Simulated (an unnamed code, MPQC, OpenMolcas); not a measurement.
# PO2: results and run times by method

PO2 has 3 atoms, and is taken here with a charge of −1 and with spin multiplicity 1. A run at the MP2/6-311G** level (62 basis functions) finished in 5.4 s in MPQC, on 1 thread of an Arm Neoverse V1, building on an earlier run.

Neighbour distances: P–O 1.48 Å. Single point, run with the unnamed code. Settings: def2-TZVPD (123 functions); no search from other starts. PBE0 result: energy −491.69765 hartree.

Another geometry was used too. Neighbour distances: P–O 1.46 Å. Single point, run with OpenMolcas 26.06. Settings: 3-21G (31 functions). OPBE result: energy −489.08054 hartree, HOMO–LUMO gap 3.30 eV.

The highest filled level lies above zero in at least one run, where the extra charge is then held only by the finite basis.

The geometry is the same as just above. Single point, computed with MPQC 2.3.1. Settings: 6-311G** (62 functions); started from an earlier run. MP2 (7 frozen orbitals) took 5.4 s on 1 thread of an Arm Neoverse V1. Result: energy −491.06444 hartree, correlation energy −0.51058 hartree.

The MP2/6-311G** run was launched with `mpqc -o run.out run.in`.

Times are wall-clock times, each measured once on a host shared with other jobs, which makes it rough. The unnamed code was a development build of December 2026. Results belong to these settings; their convergence is not shown here.
